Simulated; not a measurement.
# The cost of calculations on C4H4FNS2

C4H4FNS2 (SMILES FCSc1cscn1) has 12 atoms, and is taken here as neutral and with spin multiplicity 1. A run at the CCSD(T)/def2-SVP level (140 basis functions) finished in 7.8 s, on 4 threads of an AMD EPYC 9R45 (Zen 5). Every run below took under ten seconds.

Neighbour distances include: C–S 1.72 to 1.80 Å, C–F 1.36 Å, C–N 1.30 to 1.36 Å, C–C 1.37 Å. Single points, computed with an electronic-structure code. Hardware for each run: 4 threads of an AMD EPYC 9R45 (Zen 5).
- MP2 (def2-TZVPP, 326 functions; 16 frozen orbitals): 3.6 s; energy −1104.29613 hartree, correlation energy −1.43425 hartree
- CCSD(T) (def2-SVP, 140 functions; 16 frozen orbitals): 7.8 s; energy −1103.44145 hartree, correlation energy −1.22503 hartree

No ratio is drawn from the two times, since the runs differ in settings.

Another geometry was used too. Neighbour distances include: C–S 1.72 to 1.84 Å, C–F 1.35 Å, C–N 1.28 to 1.36 Å, C–C 1.37 Å. Single point, computed with an electronic-structure code. Settings: def2-SVP (140 functions); no search from other starts. r²SCAN-D4 took 0.64 s on 4 threads of an AMD EPYC 9R45 (Zen 5). Result: energy −1105.08857 hartree.

The CCSD(T)/def2-SVP run was launched with `dft run input.yaml --threads 4 --pin off --max-ram 7830MiB --events-out events.jsonl --progress --plain --runs-dir runs`.

Times are wall-clock times, each measured once on a host shared with other jobs, which makes it rough. The program was a development build of December 2026, and later builds may differ in speed. Unless noted, its times include a search for a lower state from other starts. The results hold for the settings shown, and need not be converged.
